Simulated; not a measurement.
# B9N9: results and run times by method

B9N9 has 18 atoms, and is taken here as neutral and with spin multiplicity 3, which need not be its ground state. A run at the PBE0-D4/def2-SVP level (252 basis functions) needed 85 s, on 4 threads of an Arm Neoverse V2. Every run below took under five minutes.

Neighbour distances: B–N 1.32 Å. Single points, run with an electronic-structure code. Settings: def2-SVP (252 functions); unrestricted; no search from other starts. Hardware for each run: 4 threads of an Arm Neoverse V2.
- PBE-D4 (started from an earlier run): 57 s; energy −715.43802 hartree
- r²SCAN-D4 (started from an earlier run): 98 s; energy −715.90185 hartree
- PBE0-D4: 85 s; energy −715.43548 hartree

No ratio to PBE-D4 is drawn for r²SCAN-D4 or PBE0-D4, because of different settings or a start from an earlier run.

The PBE0-D4 run was launched with `dft run in.yaml --threads 4 --pin off --events-out ev --progress --plain --max-ram 6963MiB`.

Each time is the wall time of a single run on a shared host, where other jobs can slow it. The times of the program are those of a development build of December 2026. The results hold for the settings shown, and need not be converged.
